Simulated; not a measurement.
CH10OSi3 at 5 levels of theory: results, times and hardware

CH10OSi3 has 15 atoms, and is taken here as neutral and with spin multiplicity 1. A run at the CCSD(T)/def2-SVP level (132 basis functions) needed 27 s, on 2 threads of an Intel Xeon at 2.5 GHz (Skylake/Cascade Lake). Every run below took under five minutes.

Neighbour distances at the start include: Si–Si 2.22 Å, Si–O 1.68 Å, Si–C 1.87 Å, Si–H 1.46 Å. Geometry optimisations, computed with an electronic-structure code. Settings: STO-3G (47 functions).

Method   Energy (hartree)  Dipole (D)  Wall time  Hardware
PBE-D4   −975.65136        1.10        2.0 min    1 thread, Arm Neoverse V1
PBE0-D4  −975.81962        1.18        2.1 min    1 thread, Arm Neoverse V2

No cost ratio is given, since the runs differ in hardware.

Another geometry was used too. Neighbour distances include: Si–Si 2.34 to 2.36 Å, Si–O 1.68 Å, Si–C 1.88 Å, Si–H 1.50 Å. Single points, computed with an electronic-structure code. Each one ran with 2 threads of an Intel Xeon at 2.5 GHz (Skylake/Cascade Lake).

Method   Basis                       Energy (hartree)  Correlation energy (hartree)  Wall time  Notes
MP2      def2-TZVPP (328 functions)  −986.28028        −0.80022                      26 s       17 frozen orbitals
CCSD(T)  def2-SVP (132 functions)    −985.75933        −0.73382                      27 s       17 frozen orbitals

No cost ratio is given, since the runs differ in settings.

Another geometry was used too. Neighbour distances include: Si–Si 2.32 to 2.33 Å, Si–O 1.65 Å, Si–C 1.92 Å, Si–H 1.47 Å. Single point, computed with an electronic-structure code. Settings: def2-SVP (132 functions); no search from other starts. r²SCAN-D4 took 5.1 s on 2 threads of an Intel Xeon at 2.5 GHz (Skylake/Cascade Lake). Result: energy −987.34728 hartree, HOMO–LUMO gap 5.49 eV.

The CCSD(T)/def2-SVP run was launched with:
    dft run input.yaml --threads 2 --pin off --max-ram 5220MiB --events-out events.jsonl --progress --plain --runs-dir runs

Each time is the wall time of a single run on a shared host, where other jobs can slow it. The times of the program are those of a development build of December 2026. Unless noted, its times include a search for a lower state from other starts. The results hold for the settings shown, and need not be converged.
